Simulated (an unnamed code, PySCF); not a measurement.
# Timings for C5H6O2: r²SCAN, CCSD(T) and more

C5H6O2 (SMILES O=C(O)C1C=CC1) has 13 atoms, and is taken here as neutral and with spin multiplicity 1. A run at the CCSD(T)/def2-SVP level (128 basis functions) took 22 s in the unnamed code, on 2 threads of an Intel Xeon at 2.7 GHz.

Neighbour distances: C–O 1.21 to 1.35 Å, C–C 1.35 to 1.56 Å, O–H 0.97 Å, C–H 1.09 to 1.11 Å. Single points, computed with the unnamed code. Each run used 2 threads of an Intel Xeon at 2.7 GHz.
- MP2 (def2-TZVPP, 301 functions; 7 frozen orbitals): 13 s; energy −343.91949 hartree, correlation energy −1.26475 hartree
- CCSD(T) (def2-SVP, 128 functions; 7 frozen orbitals): 22 s; energy −343.36535 hartree, correlation energy −1.10648 hartree

No ratio is drawn from the two times, since the runs differ in settings.

Another geometry was used too. Neighbour distances: C–O 1.20 to 1.34 Å, C–C 1.33 to 1.55 Å, O–H 0.97 Å, C–H 1.07 to 1.09 Å. TDDFT calculation with polarisability, run with PySCF 2.14.0 (with in-house routines). Settings: def2-SVPD (194 functions); density fitting; PBE0 (6 singlets and 2 triplets). Result: lowest singlet excitation 5.61 eV, HOMO–LUMO gap 7.29 eV.

Neighbour distances: C–O 1.20 to 1.34 Å, C–C 1.33 to 1.55 Å, O–H 0.97 Å, C–H 1.07 to 1.09 Å. Single point, computed with the unnamed code. Settings: def2-SVP (128 functions); no search from other starts. r²SCAN-D4 took 2.5 s on 2 threads of an Intel Xeon at 2.7 GHz. Result: energy −344.10226 hartree.

The CCSD(T)/def2-SVP run was launched with `dft run input.yaml --threads 2 --pin off --max-ram 4350MiB --events-out events.jsonl --progress --plain --runs-dir runs`.

Each time is the wall time of a single run on a shared host, where other jobs can slow it. The times of the unnamed code are those of a development build of December 2026. Unless noted, its times include a search for a lower state from other starts. The results hold for the settings shown, and need not be converged.
